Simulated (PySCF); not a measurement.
# What revPBE and r²SCAN cost for C7H11Pr

C7H11Pr has 19 atoms, and is taken here as neutral and with spin multiplicity 1. A run at the r²SCAN level (186 basis functions) took 22 s in PySCF, on 4 threads of an Arm Neoverse V1, building on an earlier run. Every run below took under a minute.

Neighbour distances: Pr–C 2.47 to 2.79 Å, C–C 1.41 to 1.42 Å, C–H 1.09 to 1.11 Å. Single points with forces, computed with PySCF 2.14.0. Settings: Pr lcecp-1-SVP with ECP48, C def2-SVP, H def2-SVP (186 functions); density fitting; 2 f electrons in the core, outside the multiplicity; started from an earlier run. Each run used 4 threads of an Arm Neoverse V1.

| Method | Energy (hartree) | HOMO–LUMO gap (eV) | Dipole (D) | Wall time |
| --- | --- | --- | --- | --- |
| revPBE | −305.99600 | 2.56 | 3.92 | 15 s |
| r²SCAN | −305.87843 | 3.12 | 4.16 | 22 s |

No ratio is drawn from the two times, because of a start from an earlier run.

The r²SCAN run was launched with `OMP_NUM_THREADS=4 python run.py`.

Each time is the wall time of a single run on a host shared with other jobs, which makes it rough. The results hold for the settings shown, and need not be converged.
